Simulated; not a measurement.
# BSi2H6 at 2 levels of theory: results, times and hardware

BSi2H6 (SMILES [SiH][BH2-][SiH3]) has 9 atoms, and is taken here with a charge of −1 and with spin multiplicity 3, which need not be its ground state. A run at the r²SCAN-D4/def2-SVPD level (116 basis functions) took 2.0 s, on 2 threads of an Intel Xeon 6975P-C (Granite Rapids).

Neighbour distances: B–Si 1.97 Å, Si–H 1.49 to 1.50 Å, B–H 1.22 to 1.23 Å. Single points, computed with an electronic-structure code. Settings: unrestricted. Each one ran with 2 threads of an Intel Xeon 6975P-C (Granite Rapids).

| Method | Basis | Energy (hartree) | Wall time | Notes |
| --- | --- | --- | --- | --- |
| r²SCAN-D4 | def2-SVPD (116 functions) | −607.12967 | 2.0 s | no search from other starts |
| HF | STO-3G (29 functions) | −598.85538 | 0.12 s |  |

No cost ratio is given, since the runs differ in settings. The highest filled level lies above zero in at least one run, where the extra charge is then held only by the finite basis.

The r²SCAN-D4/def2-SVPD run was launched with `dft run input.yaml --threads 2 --pin off --max-ram 4350MiB --events-out events.jsonl --progress --plain --runs-dir runs`.

Times are wall-clock times, each measured once on a shared host, where other jobs can slow it. The times of the program are those of a development build of December 2026. Unless noted, its times include a search for a lower state from other starts. The results hold for the settings shown, and need not be converged.
